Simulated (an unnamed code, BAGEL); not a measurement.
# C2H4OZn at 2 levels of theory: results, times and hardware

C2H4OZn has 8 atoms, and is taken here with a charge of +1 and with spin multiplicity 2. A run at the BHLYP-D3(BJ)-ATM/pcseg-2 level (202 basis functions) finished in 22 s in the unnamed code, on 2 threads of an Intel Xeon Platinum 8375C (Ice Lake). Every run below took under a minute.

Neighbour distances include: Zn–O 1.87 Å, Zn–C 2.01 to 2.31 Å, C–O 1.42 Å, C–C 1.55 Å. Single point with forces, run with the unnamed code. Settings: pcseg-2 (202 functions); restricted open-shell; density fitting. BHLYP-D3(BJ)-ATM took 22 s on 2 threads of an Intel Xeon Platinum 8375C (Ice Lake). Result: energy −1932.81316 hartree.

Another geometry was used too. Neighbour distances include: Zn–O 1.85 Å, Zn–C 2.04 to 2.30 Å, C–O 1.38 Å, C–C 1.52 Å. Single point, computed with BAGEL 1.2.2. Settings: 6-31G* (84 functions); restricted open-shell; density fitting with qzvpp-jkfit. HF took 21 s on 1 thread of an Intel Xeon at 2.5 GHz (Skylake/Cascade Lake). Result: energy −1930.04523 hartree.

A busy host probably lengthened the run of HF.

The BHLYP-D3(BJ)-ATM/pcseg-2 run was launched with `dft run in.yaml --threads 2 --pin off --events-out ev --progress --plain --max-ram 4352MiB`.

Each time is the wall time of a single run on a shared host, where other jobs can slow it. The unnamed code was a development build of December 2026, and later builds may differ in speed. Unless noted, its times include a search for a lower state from other starts. Results belong to these settings; their convergence is not shown here.
